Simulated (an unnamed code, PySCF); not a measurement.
# How long does CCSD(T) take for C4H6O2?

C4H6O2 (SMILES C=COC(C)=O) has 12 atoms, and is taken here as neutral and with spin multiplicity 1. A run at the CCSD(T)/def2-TZVPP level (270 basis functions) took 5.3 min in the unnamed code, on 4 threads of an Arm Neoverse V1. Every run below took under ten minutes.

Neighbour distances: C–O 1.20 to 1.37 Å, C–C 1.32 to 1.49 Å, C–H 1.08 to 1.09 Å. Single points, run with the unnamed code. Each one ran with 4 threads of an Arm Neoverse V1.

| Method | Basis | Energy (hartree) | Correlation energy (hartree) | HOMO–LUMO gap (eV) | Dipole (D) | Wall time | Notes |
| --- | --- | --- | --- | --- | --- | --- | --- |
| LDA | def2-TZVPP (270 functions) | −304.07927 | – | 4.69 | – | 1.4 s |  |
| BLYP-D4 | def2-TZVPP (270 functions) | −306.52554 | – | 4.72 | – | 2.3 s |  |
| B97M-V | def2-TZVPP (270 functions) | −306.55673 | – | 5.32 | – | 9.5 s |  |
| r²SCAN-D4 | def2-TZVPP (270 functions) | −306.43232 | – | 5.19 | 1.84 | 5.5 s | also forces |
| CAM-B3LYP-D4 | def2-TZVPP (270 functions) | −306.47004 | – | 9.47 | – | 3.9 s |  |
| HSE06-D4 | def2-TZVPP (270 functions) | −306.23657 | – | 6.19 | – | 3.8 s |  |
| PBE0-D4 | def2-TZVPP (270 functions) | −306.25273 | – | 6.98 | – | 4.1 s |  |
| B2PLYP | def2-TZVPP (270 functions) | −306.35961 | – | – | – | 7.0 s | 6 frozen orbitals |
| MP2 | def2-QZVPP (522 functions) | −306.00797 | −1.18632 | – | – | 44 s | 6 frozen orbitals |
| RPA@PBE | def2-TZVPP (270 functions) | −306.49713 | −1.75875 | – | – | 8.0 s | 6 frozen orbitals |
| CCSD(T) | def2-TZVPP (270 functions) | −305.99533 | −1.18750 | – | – | 5.3 min | 6 frozen orbitals |

On like hardware and at like settings, B2PLYP/def2-TZVPP took about 5.0 times as long as LDA/def2-TZVPP, RPA@PBE/def2-TZVPP about 5.7 times and CCSD(T)/def2-TZVPP about 230 times. No ratio to LDA/def2-TZVPP is drawn for r²SCAN-D4/def2-TZVPP or MP2/def2-QZVPP, since the runs differ in settings.

Neighbour distances: C–O 1.20 to 1.37 Å, C–C 1.32 to 1.49 Å, C–H 1.08 to 1.09 Å. Single points, run with PySCF 2.14.0.

| Method | Basis | Energy (hartree) | Correlation energy (hartree) | HOMO–LUMO gap (eV) | Dipole (D) | Notes |
| --- | --- | --- | --- | --- | --- | --- |
| PBE | def2-SVP (114 functions) | −305.88355 | – | 4.81 | 1.61 |  |
| r²SCAN | def2-SVP (114 functions) | −306.07216 | – | 5.26 | 1.70 |  |
| HF | def2-SVP (114 functions) | −304.45118 | – | 14.02 | 1.86 | also forces |
| B3LYP | 6-31G* (102 functions) | −306.46996 | – | 6.59 | 1.66 | Cartesian functions; also forces |
| CCSD(T) | def2-SVP (114 functions) | −305.41895 | −0.96777 | – | – | 6 frozen orbitals |

The CCSD(T)/def2-TZVPP run was launched with `dft run in.yaml --threads 4 --pin off --events-out ev --progress --plain --max-ram 10444MiB`.

Times are wall-clock times, each measured once on a host shared with other jobs, which makes it rough. The unnamed code was a development build of December 2026, and later builds may differ in speed. Unless noted, its times include a search for a lower state from other starts. The results hold for the settings shown, and need not be converged.
